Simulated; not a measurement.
# How long does CCSD(T) take for SiOClF2?

SiOClF2 has 5 atoms, and is taken here with a charge of +1 and with spin multiplicity 1. A run at the CCSD(T)/def2-SVP level (78 basis functions) took 3.6 s, on 1 thread of an Arm Neoverse V1.

Neighbour distances: Si–Cl 2.24 Å, O–Cl 1.81 Å, Si–F 1.56 Å, Si–O 1.65 Å. Single points, run with an electronic-structure code. Settings: def2-SVP (78 functions). Each run used 1 thread of an Arm Neoverse V1.

| Method | Energy (hartree) | Correlation energy (hartree) | Wall time | Notes |
| --- | --- | --- | --- | --- |
| PBE | −1023.27422 | – | 1.6 s |  |
| SVWN5 | −1019.45757 | – | 0.87 s |  |
| r²SCAN | −1023.69025 | – | 3.9 s |  |
| HF | −1021.42093 | – | 0.72 s |  |
| B3LYP | −1023.88646 | – | 2.2 s |  |
| PBE0-D4 | −1023.32089 | – | 2.1 s |  |
| ωB97M-V | −1023.76374 | – | 12 s |  |
| B2PLYP | −1023.38967 | – | 4.2 s | 13 frozen orbitals |
| MP2 | −1022.20223 | −0.78130 | 1.4 s | 13 frozen orbitals |
| RPA@PBE | −1022.52548 | −1.16301 | 3.3 s | 13 frozen orbitals |
| CCSD(T) | −1022.23788 | −0.81695 | 3.6 s | 13 frozen orbitals |

On like hardware and at like settings, r²SCAN took about 2.5 times as long as PBE, ωB97M-V about 7.9 times and RPA@PBE about 2.1 times. No ratio to PBE is drawn for B2PLYP, MP2 or CCSD(T), because of different settings, searches for a lower state or possibly different loads on the hosts. MP2 gives 96 % of the correlation energy of CCSD(T).

The CCSD(T) run was launched with `dft run job.yaml --threads 1 --pin off --max-ram 3480MiB --events-out events.jsonl --progress --plain --runs-dir runs`.

Each time is the wall time of a single run on a host shared with other jobs, which makes it rough. The times of the program are those of a development build of December 2026. Unless noted, its times include a search for a lower state from other starts. Results belong to these settings; their convergence is not shown here.
